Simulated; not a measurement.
C2H5GeNO: results and run times by method

C2H5GeNO (SMILES [OH][GeH2][C]1=CN1) has 10 atoms, and is taken here as neutral and with spin multiplicity 1. A run at the CCSD(T)/def2-TZVPP level (242 basis functions) needed 3.6 min, on 4 threads of an Arm Neoverse V1. Every run below took under five minutes.

Neighbour distances include: Ge–O 1.78 Å, Ge–C 1.91 Å, C–N 1.46 to 1.55 Å, C–C 1.28 Å. Single points, computed with an electronic-structure code. Each one ran with 4 threads of an Arm Neoverse V1.

Method     Basis                       Energy (hartree)  Correlation energy (hartree)  HOMO–LUMO gap (eV)  Dipole (D)  Wall time  Notes
PBE-D4     def2-TZVPP (242 functions)  −2285.62430       –                             3.07                0.69        2.5 s      also forces
r²SCAN-D4  def2-TZVPP (242 functions)  −2286.05479       –                             3.48                0.74        5.0 s      also forces
PBE0-D4    def2-TZVPP (242 functions)  −2285.68120       –                             5.30                –           3.1 s
ωB97M-V    def2-TZVPP (242 functions)  −2285.98495       –                             9.59                0.78        12 s       also forces
ωB97X-V    def2-TZVPP (242 functions)  −2285.92041       –                             9.84                –           8.0 s
B2PLYP     def2-TZVPP (242 functions)  −2285.64878       –                             –                   –           6.0 s      13 frozen orbitals
MP2        def2-QZVPP (467 functions)  −2284.68450       −1.33447                      –                   –           28 s       13 frozen orbitals
CCSD(T)    def2-TZVPP (242 functions)  −2284.37851       −1.08026                      –                   –           3.6 min    13 frozen orbitals

On like hardware and at like settings, r²SCAN-D4/def2-TZVPP took about 2.0 times as long as PBE-D4/def2-TZVPP, and ωB97M-V/def2-TZVPP about 4.6 times. No ratio to PBE-D4/def2-TZVPP is drawn for the other higher levels, since the runs differ in settings.

The CCSD(T)/def2-TZVPP run was launched with:
    dft run in.yaml --threads 4 --pin off --events-out ev --progress --plain --max-ram 10444MiB

Times are wall-clock times, each measured once on a shared host, where other jobs can slow it. The program was a development build of December 2026, and later builds may differ in speed. Unless noted, its times include a search for a lower state from other starts. The results hold for the settings shown, and need not be converged.
